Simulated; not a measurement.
C2H7FN2Si: results and run times by method

C2H7FN2Si (SMILES CC1(F)N[SiH]1N) has 13 atoms, and is taken here as neutral and with spin multiplicity 1. A run at the CCSD(T)/def2-TZVPP level (295 basis functions) needed 4.5 s, on one NVIDIA H100 GPU and 2 threads of an AMD EPYC 7R13 (Zen 3). Every run below took under ten seconds.

Neighbour distances include: Si–N 1.68 to 1.69 Å, Si–C 1.85 Å, C–F 1.41 Å, C–N 1.43 Å. Single points, run with an electronic-structure code. Each run used one NVIDIA H100 GPU and 2 threads of an AMD EPYC 7R13 (Zen 3).

Method     Basis                       Energy (hartree)  Correlation energy (hartree)  HOMO–LUMO gap (eV)  Dipole (D)  Wall time  Notes
PBE-D4     def2-TZVPP (295 functions)  −578.93955        –                             5.44                1.95        2.1 s      also forces
r²SCAN-D4  def2-TZVPP (295 functions)  −579.23964        –                             6.06                2.03        2.3 s      also forces
B3LYP-D4   def2-TZVPP (295 functions)  −579.45137        –                             7.13                2.14        2.0 s      also forces
PBE0-D4    def2-TZVPP (295 functions)  −578.98111        –                             7.58                –           1.8 s
ωB97X-V    def2-TZVPP (295 functions)  −579.27600        –                             11.87               –           2.4 s
B2PLYP     def2-TZVPP (295 functions)  −579.07807        –                             –                   –           2.2 s      10 frozen orbitals
MP2        def2-QZVPP (565 functions)  −578.45463        −1.21095                      –                   –           4.4 s      10 frozen orbitals
CCSD(T)    def2-TZVPP (295 functions)  −578.42833        −1.20761                      –                   –           4.5 s      10 frozen orbitals

No ratio to PBE-D4/def2-TZVPP is drawn for the higher levels, because of different settings or a GPU on a shared host.

The CCSD(T)/def2-TZVPP run was launched with:
    dft run in.yaml --threads 2 --pin off --events-out ev --progress --plain --max-ram 22528MiB --backend cuda --devices 0, --max-vram 18GiB

Times are wall-clock times, each measured once on a host shared with other jobs, which makes it rough. Other jobs may have used the GPU too. The times of the program are those of a development build of December 2026. Unless noted, its times include a search for a lower state from other starts. Results belong to these settings; their convergence is not shown here.
